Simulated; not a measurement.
# The cost of calculations on CCoO

CCoO has 3 atoms, and is taken here with a charge of +1 and with spin multiplicity 1. A run at the CCSDT(Q)/def2-SVP level (59 basis functions) finished in 17 s, on one NVIDIA H100 GPU and 2 threads of an AMD EPYC 7R13 (Zen 3).

Neighbour distances: Co–C 1.71 Å, C–O 1.14 Å. Single points, computed with an electronic-structure code. Settings: def2-SVP (59 functions).

| Method | Energy (hartree) | Correlation energy (hartree) | Wall time | Hardware | Notes |
| --- | --- | --- | --- | --- | --- |
| PBE | −1495.15496 | – | 19 s | 1 thread, AMD EPYC 7R13 (Zen 3) | unrestricted |
| r²SCAN | −1495.43217 | – | 49 s | 1 thread, AMD EPYC 7R13 (Zen 3) | unrestricted; also forces |
| HF | −1493.51011 | – | 8.5 s | 1 thread, AMD EPYC 7R13 (Zen 3) | unrestricted |
| B3LYP | −1495.54253 | – | 12 s | 1 thread, AMD EPYC 7R13 (Zen 3) | unrestricted |
| r²SCANh | −1495.40321 | – | 39 s | 1 thread, AMD EPYC 7R13 (Zen 3) | unrestricted |
| ωB97M-V | −1495.40063 | – | 35 s | 1 thread, AMD EPYC 7R13 (Zen 3) | unrestricted; also forces |
| B2PLYP | −1495.09857 | – | 17 s | 1 thread, AMD EPYC 7R13 (Zen 3) | 11 frozen orbitals; unrestricted |
| RPA@PBE | −1494.22977 | −0.79549 | 22 s | 1 thread, AMD EPYC 7R13 (Zen 3) | 11 frozen orbitals; unrestricted |
| CCSD(T) | −1494.00123 | −0.56574 | 12 s | 1 thread, AMD EPYC 7R13 (Zen 3) | 11 frozen orbitals; also forces |
| CCSDT(Q) | −1494.01825 | −0.58275 | 17 s | 1 × NVIDIA H100 + 2 threads, AMD EPYC 7R13 (Zen 3) | 11 frozen orbitals |

No ratio to PBE is drawn for the higher levels, because of different hardware or settings or searches for a lower state. ⟨S²⟩ of the unrestricted determinant reaches 1.01, against 0.00 for a pure spin state. CCSDT(Q) lies 17.02 millihartree below CCSD(T).

Neighbour distances at the start: Co–C 1.83 Å, C–O 1.12 Å. Geometry optimisations, run with an electronic-structure code. Settings: def2-TZVPP (126 functions). Hardware for each run: 2 threads of an Arm Neoverse V1.

| Method | Energy (hartree) | Wall time | Notes |
| --- | --- | --- | --- |
| PBE-D4 | −1495.44761 | 25 s |  |
| r²SCAN-D4 | −1495.70966 | 44 s |  |
| B3LYP-D4 | −1495.83579 | 20 s |  |
| B2PLYP | −1495.54968 | 52 s | 7 frozen orbitals |

No ratio to PBE-D4 is drawn for r²SCAN-D4, B3LYP-D4 or B2PLYP, because of possibly different numbers of steps.

The CCSDT(Q)/def2-SVP run was launched with `dft run in.yaml --threads 2 --pin off --events-out ev --progress --plain --max-ram 24576MiB --backend cuda --devices 0, --max-vram 18GiB`.

Times are wall-clock times, each measured once on a host shared with other jobs, which makes it rough. Other jobs may have used the GPU too. The times of the program are those of a development build of December 2026. Unless noted, its times include a search for a lower state from other starts. Results belong to these settings; their convergence is not shown here.
